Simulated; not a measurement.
# C7H7ClO at 4 levels of theory: results, times and hardware

C7H7ClO (SMILES Cc1cc(O)cc(Cl)c1) has 16 atoms, and is taken here as neutral and with spin multiplicity 1. A run at the CCSD(T)/def2-SVP level (165 basis functions) needed 64 s, on 4 threads of an Arm Neoverse V2.

Neighbour distances include: C–Cl 1.75 Å, C–O 1.36 Å, C–C 1.39 to 1.51 Å, O–H 0.97 Å. Single points, computed with an electronic-structure code. Each run used 4 threads of an Arm Neoverse V2.
- PBE0 (def2-SVPD, 246 functions; also forces): 8.7 s; energy −805.47114 hartree, HOMO–LUMO gap 6.15 eV, dipole 1.03 D
- MP2 (def2-TZVPP, 388 functions; 13 frozen orbitals): 15 s; energy −805.19972 hartree, correlation energy −1.54322 hartree
- CCSD(T) (def2-SVP, 165 functions; 13 frozen orbitals): 64 s; energy −804.45902 hartree, correlation energy −1.34609 hartree

No ratio to PBE0/def2-SVPD is drawn for MP2/def2-TZVPP or CCSD(T)/def2-SVP, since the runs differ in settings.

Another geometry was used too. Neighbour distances include: C–Cl 1.73 Å, C–O 1.36 Å, C–C 1.38 to 1.50 Å, O–H 0.96 Å. Single point, run with an electronic-structure code. Settings: def2-SVP (165 functions); no search from other starts. r²SCAN-D4 took 2.6 s on 4 threads of an Arm Neoverse V2. Result: energy −805.76887 hartree.

The CCSD(T)/def2-SVP run was launched with `dft run input.yaml --threads 4 --pin off --max-ram 7830MiB --events-out events.jsonl --progress --plain --runs-dir runs`.

Times are wall-clock times, each measured once on a shared host, where other jobs can slow it. The times of the program are those of a development build of December 2026. Unless noted, its times include a search for a lower state from other starts. The results hold for the settings shown, and need not be converged.
